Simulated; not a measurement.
# The cost of calculations on CH3AlF2O2

CH3AlF2O2 (SMILES [OH][Al]([F])[O]CF) has 9 atoms, and is taken here as neutral and with spin multiplicity 1. A run at the r²SCAN-D4/def2-SVP level (103 basis functions) took 1.5 s, on 2 threads of an Arm Neoverse V2.

Neighbour distances include: Al–F 1.64 Å, Al–O 1.64 to 1.66 Å, C–F 1.37 Å, C–O 1.35 Å. Single points, computed with an electronic-structure code. Hardware for each run: 2 threads of an Arm Neoverse V2.
- r²SCAN-D4 (def2-SVP, 103 functions; no search from other starts): 1.5 s; energy −632.06211 hartree
- HF (STO-3G, 37 functions): 0.12 s; energy −622.01846 hartree

No cost ratio is given, since the runs differ in settings.

The r²SCAN-D4/def2-SVP run was launched with `dft run input.yaml --threads 2 --pin off --max-ram 4350MiB --events-out events.jsonl --progress --plain --runs-dir runs`.

Each time is the wall time of a single run on a host shared with other jobs, which makes it rough. The times of the program are those of a development build of December 2026. Unless noted, its times include a search for a lower state from other starts. The results hold for the settings shown, and need not be converged.
